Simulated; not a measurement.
# How long does CCSD(T) take for C3H7Cl3OTi?

C3H7Cl3OTi has 15 atoms, and is taken here as neutral and with spin multiplicity 1. A run at the CCSD(T)/def2-SVP level (176 basis functions) needed 2.2 min, on 4 threads of an Arm Neoverse V1, building on an earlier run. Every run below took under five minutes.

Neighbour distances include: Ti–Cl 2.19 to 2.20 Å, Ti–O 1.73 Å, C–O 1.43 Å, C–C 1.52 Å. Single points, computed with an electronic-structure code. Settings: no search from other starts. Hardware for each run: 4 threads of an Arm Neoverse V1.

| Method | Basis | Energy (hartree) | Correlation energy (hartree) | HOMO–LUMO gap (eV) | Dipole (D) | Wall time | Notes |
| --- | --- | --- | --- | --- | --- | --- | --- |
| PBE-D4 | def2-TZVP (322 functions) | −2423.22400 | – | 3.78 | – | 7.5 s | started from an earlier run |
| r²SCAN-D4 | def2-TZVP (322 functions) | −2424.01296 | – | 4.12 | 4.06 | 17 s | started from an earlier run; also forces |
| HF | 6-31G (116 functions) | −2419.45339 | – | 12.79 | – | 1.6 s |  |
| CAM-B3LYP-D4 | def2-TZVP (322 functions) | −2424.20749 | – | 8.40 | – | 17 s | started from an earlier run |
| PBE0-D4 | def2-TZVP (322 functions) | −2423.34868 | – | 6.00 | – | 16 s | started from an earlier run |
| r²SCAN0-D4 | def2-TZVP (322 functions) | −2423.93349 | – | 6.25 | – | 22 s | started from an earlier run |
| MP2 | def2-TZVP (322 functions) | −2421.51635 | −1.70244 | – | – | 14 s | 24 frozen orbitals; started from an earlier run |
| RPA@PBE | def2-TZVP (322 functions) | −2422.38402 | −2.71841 | – | – | 20 s | 24 frozen orbitals; started from an earlier run |
| CCSD(T) | def2-SVP (176 functions) | −2420.45923 | −1.45658 | – | – | 2.2 min | 24 frozen orbitals; started from an earlier run |

No ratio to PBE-D4/def2-TZVP is drawn for the higher levels, because of different settings or a start from an earlier run.

The CCSD(T)/def2-SVP run was launched with `dft run in.yaml --threads 4 --pin off --events-out ev --progress --plain --max-ram 4787MiB`.

Times are wall-clock times, each measured once on a shared host, where other jobs can slow it. The times of the program are those of a development build of December 2026. Results belong to these settings; their convergence is not shown here.
